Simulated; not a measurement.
How long does r²SCAN take for CH3BBrMg?

CH3BBrMg (SMILES B[CH][Mg][Br]) has 7 atoms, and is taken here as neutral and with spin multiplicity 2. A run at the r²SCAN-D4/def2-SVP level (93 basis functions) took 3.6 s, on 2 threads of an Arm Neoverse V1.

Neighbour distances include: Mg–Br 2.37 Å, Mg–C 2.07 Å, B–C 1.45 Å, C–H 1.08 Å. Single points, run with an electronic-structure code. Settings: unrestricted. Each run used 2 threads of an Arm Neoverse V1.

Method     Basis                    Energy (hartree)  Wall time  Notes
r²SCAN-D4  def2-SVP (93 functions)  −2838.47772       3.6 s      no search from other starts
HF         STO-3G (40 functions)    −2805.32914       0.28 s

No ratio is drawn from the two times, since the runs differ in settings.

The r²SCAN-D4/def2-SVP run was launched with:
    dft run input.yaml --threads 2 --pin off --max-ram 4350MiB --events-out events.jsonl --progress --plain --runs-dir runs

Each time is the wall time of a single run on a host shared with other jobs, which makes it rough. The program was a development build of December 2026, and later builds may differ in speed. Unless noted, its times include a search for a lower state from other starts. Results belong to these settings; their convergence is not shown here.
